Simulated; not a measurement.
# C3H5N3O at 3 levels of theory: results, times and hardware

C3H5N3O (SMILES OCc1nc[nH]n1) has 12 atoms, and is taken here as neutral and with spin multiplicity 1. A run at the CCSD(T)/def2-SVP level (123 basis functions) finished in 29 s, on 2 threads of an Arm Neoverse V2. Every run below took under a minute.

Neighbour distances include: C–O 1.40 Å, N–N 1.35 Å, C–N 1.32 to 1.37 Å, C–C 1.50 Å. Single points, computed with an electronic-structure code. Each one ran with 2 threads of an Arm Neoverse V2.
- MP2 (def2-TZVPP, 287 functions; 7 frozen orbitals): 9.9 s; energy −356.15914 hartree, correlation energy −1.32156 hartree
- CCSD(T) (def2-SVP, 123 functions; 7 frozen orbitals): 29 s; energy −355.56669 hartree, correlation energy −1.14197 hartree

No cost ratio is given, since the runs differ in settings.

Another geometry was used too. Neighbour distances include: C–O 1.40 Å, N–N 1.34 Å, C–N 1.31 to 1.36 Å, C–C 1.49 Å. Single point, computed with an electronic-structure code. Settings: def2-SVP (123 functions); no search from other starts. r²SCAN-D4 took 2.3 s on 2 threads of an Arm Neoverse V1. Result: energy −356.32846 hartree.

The CCSD(T)/def2-SVP run was launched with `dft run input.yaml --threads 2 --pin off --max-ram 5220MiB --events-out events.jsonl --progress --plain --runs-dir runs`.

Times are wall-clock times, each measured once on a shared host, where other jobs can slow it. The program was a development build of December 2026, and later builds may differ in speed. Unless noted, its times include a search for a lower state from other starts. Results belong to these settings; their convergence is not shown here.
